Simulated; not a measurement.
# What PBE and HSE06 cost for LiSbS2

The system is a crystal of composition LiSbS2. A run at the HSE06 level (4 atoms, 4×4×4 k mesh) finished in 73 s, on 2 threads of an Arm Neoverse V1.

Cell: 4 atoms, space group P4/mmm, edges of 3.890, 3.890 and 5.267 Å, angles of 90°, 19.92 Å³ per atom. Single points with forces, stress and bands on a path, run with an electronic-structure code. Settings: no spin polarisation. Hardware for each run: 2 threads of an Arm Neoverse V1.

| Method | Basis | k mesh | Gap (eV) | Pressure (GPa) | Wall time | Notes |
| --- | --- | --- | --- | --- | --- | --- |
| PBE | PAW, 420 eV | 6×6×6 | none | 1.1 | 4.0 s |  |
| r²SCAN | PAW, 500 eV | 6×6×6 | none | 0.0 | 7.7 s | also fields on a grid |
| HSE06 | PAW, 420 eV | 4×4×4 | none | −0.8 | 73 s |  |

No ratio to PBE is drawn for r²SCAN or HSE06, since the runs differ in settings.

The starting cell is the same as above. Relaxation of cell and atoms, computed with an electronic-structure code. Settings: plane waves to 420 eV with PAW; a 4×4×4 k mesh; no spin polarisation. HSE06 took 82 s on 2 threads of an Arm Neoverse V1. Result: relaxed volume 19.71 Å³/atom, gap 0.40 eV.

Starting cell: 4 atoms, space group P4/mmm, edges of 3.911, 3.911 and 5.294 Å, angles of 90°, 20.25 Å³ per atom. Relaxations of cell and atoms, run with an electronic-structure code. Settings: a 6×6×4 k mesh; no spin polarisation. Hardware for each run: 2 threads of an Arm Neoverse V1.

| Method | Basis | Relaxed volume (Å³/atom) | Gap (eV) | Wall time |
| --- | --- | --- | --- | --- |
| PBEsol | PAW, 420 eV | 19.44 | 0.02 | 7.3 s |
| r²SCAN | PAW, 500 eV | 19.92 | 0.04 | 15 s |

No ratio is drawn from the two times, since the runs differ in settings.

The HSE06 (single point) run was launched with `dft run input.yaml --threads 2 --pin off --max-ram 2211MiB --backend cpu --events-out ev --progress --plain --runs-dir out`.

Times are wall-clock times, each measured once on a host shared with other jobs, which makes it rough. The times of the program are those of a development build of December 2026. Gaps are read on the k mesh, which can miss the band edges. Results belong to these settings; their convergence is not shown here.
